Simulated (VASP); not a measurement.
# The cost of calculations on AgGa7N8

The system is a supercell of composition AgGa7N8 with a charge of −2 per cell. A run at the r²SCAN level (16 atoms, 2×2×2 shifted k mesh) finished in 10 min in VASP, with 1 MPI rank on an AMD EPYC (Zen 5).

Cell: 16 atoms, edges of 8.996, 4.498 and 4.498 Å, angles of 90°, 11.38 Å³ per atom. Single points with forces, stress and fields on a grid, computed with VASP 6.6.1. Settings: a 2×2×2 shifted k mesh.

| Method | Basis | Largest force (eV/Å) | Wall time | Hardware | Notes |
| --- | --- | --- | --- | --- | --- |
| LDA | PAW (Ag, Ga_d, N), 520 eV | 6.868 | 70 s | 1 MPI rank, Intel Xeon (Emerald Rapids) | no spin polarisation |
| PBEsol | PAW (Ag, Ga_d, N), 520 eV | 6.929 | 82 s | 1 MPI rank, Intel Xeon (Emerald Rapids) | no spin polarisation |
| r²SCAN | PAW (Ag, Ga_d, N), 580 eV | 7.595 | 10 min | 1 MPI rank, AMD EPYC (Zen 5) | spin-polarised; also populations |

No ratio to LDA is drawn for r²SCAN, since the runs differ in hardware and settings. The forces show that the atoms are well away from equilibrium. The time of r²SCAN includes a first step with PBE, which took 3.3 min.

Each step of the r²SCAN run was launched with `mpirun -np 1 vasp_std > vasp.out`.

Each time is the wall time of a single run on a host shared with other jobs, which makes it rough. The 2×2×2 mesh is coarse, and a denser one would cost more. Results belong to these settings; their convergence is not shown here.
